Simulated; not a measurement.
# C2H7NOSi: results and run times by method

C2H7NOSi (SMILES CN[SiH2]C=O) has 12 atoms, and is taken here as neutral and with spin multiplicity 1. A run at the CCSD(T)/def2-TZVPP level (264 basis functions) finished in 2.7 min, on 4 threads of an Arm Neoverse V2. Every run below took under five minutes.

Neighbour distances include: Si–N 1.70 Å, Si–C 1.93 Å, C–O 1.21 Å, C–N 1.45 Å. Single points, computed with an electronic-structure code. Each one ran with 4 threads of an Arm Neoverse V2.

| Method | Basis | Energy (hartree) | Correlation energy (hartree) | HOMO–LUMO gap (eV) | Dipole (D) | Wall time | Notes |
| --- | --- | --- | --- | --- | --- | --- | --- |
| PBE-D4 | def2-TZVPP (264 functions) | −499.58018 | – | 2.60 | 1.52 | 2.2 s | also forces |
| r²SCAN-D4 | def2-TZVPP (264 functions) | −499.83448 | – | 3.05 | 1.59 | 4.1 s | also forces |
| B3LYP-D4 | def2-TZVPP (264 functions) | −500.02163 | – | 4.72 | 1.63 | 3.9 s | also forces |
| PBE0-D4 | def2-TZVPP (264 functions) | −499.61889 | – | 5.16 | – | 2.4 s |  |
| ωB97X-V | def2-TZVPP (264 functions) | −499.86712 | – | 9.94 | – | 7.0 s |  |
| B2PLYP | def2-TZVPP (264 functions) | −499.69310 | – | – | – | 5.5 s | 9 frozen orbitals |
| MP2 | def2-QZVPP (508 functions) | −499.12670 | −0.95849 | – | – | 24 s | 9 frozen orbitals |
| CCSD(T) | def2-TZVPP (264 functions) | −499.12324 | −0.97431 | – | – | 2.7 min | 9 frozen orbitals |

With matching settings and hardware, r²SCAN-D4/def2-TZVPP took about 1.8 times as long as PBE-D4/def2-TZVPP, and B3LYP-D4/def2-TZVPP about 1.8 times. No ratio to PBE-D4/def2-TZVPP is drawn for the other higher levels, since the runs differ in settings.

The CCSD(T)/def2-TZVPP run was launched with `dft run in.yaml --threads 4 --pin off --events-out ev --progress --plain --max-ram 10444MiB`.

Times are wall-clock times, each measured once on a host shared with other jobs, which makes it rough. The program was a development build of December 2026, and later builds may differ in speed. Unless noted, its times include a search for a lower state from other starts. The results hold for the settings shown, and need not be converged.
